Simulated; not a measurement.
# What r²SCAN and HSE06 cost for BSi47C48

The system is a supercell of composition BSi47C48 with a charge of +1 per cell. A run at the HSE06 level (96 atoms, 1×1×1 shifted k mesh) needed 22 s, on one NVIDIA GB300 GPU and 8 threads of an Arm Neoverse V2. Every run below took under a minute.

Cell: 96 atoms, edges of 9.234, 10.663 and 10.076 Å, angles of 90°, 10.33 Å³ per atom. Single points with forces, populations and analysis of states, run with an electronic-structure code. Settings: a 1×1×1 shifted k mesh; no spin polarisation; symmetry off. Each run used one NVIDIA GB300 GPU and 8 threads of an Arm Neoverse V2.
- r²SCAN (plane waves to 500 eV with PAW): 4.9 s; gap 0.29 eV, largest force 0.318 eV/Å
- HSE06 (plane waves to 420 eV with PAW): 22 s; largest force 0.266 eV/Å

No cost ratio is given, since the runs differ in settings. At one k point in this cell, the results of HSE06 may be off.

The HSE06 run was launched with `dft run in.yaml --threads 8 --pin off --max-ram 118750MiB --runs-dir r --events-out ev --progress --plain --backend cuda --devices 0,`.

Each time is the wall time of a single run on a host shared with other jobs, which makes it rough. Other jobs may have used the GPU too. The program was a development build of December 2026, and later builds may differ in speed. Gaps lie between the cell's highest filled and lowest empty level on the k mesh. The results hold for the settings shown, and need not be converged.
